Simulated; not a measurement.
# Ge5H7 at 3 levels of theory: results, times and hardware

Ge5H7 has 12 atoms, and is taken here as neutral and with spin multiplicity 2. A run at the PBE0-D4/def2-TZVP level (282 basis functions) needed 45 s, on 4 threads of an Intel Xeon Platinum 8259CL (Cascade Lake).

Neighbour distances: Ge–Ge 2.41 to 2.89 Å, Ge–H 1.53 to 1.59 Å. Single points, run with an electronic-structure code. Settings: def2-TZVP (282 functions); unrestricted; no search from other starts. Each run used 4 threads of an Intel Xeon Platinum 8259CL (Cascade Lake).
- PBE-D4 (started from an earlier run): 12 s; energy −10387.63328 hartree
- PBE0-D4: 45 s; energy −10387.89671 hartree
- r²SCANh-D4 (started from an earlier run): 1.7 min; energy −10389.11532 hartree

No ratio to PBE-D4 is drawn for PBE0-D4 or r²SCANh-D4, because of different settings or a start from an earlier run.

The PBE0-D4 run was launched with `dft run in.yaml --threads 4 --pin off --events-out ev --progress --plain --max-ram 8704MiB`.

Each time is the wall time of a single run on a host shared with other jobs, which makes it rough. The program was a development build of December 2026, and later builds may differ in speed. The results hold for the settings shown, and need not be converged.
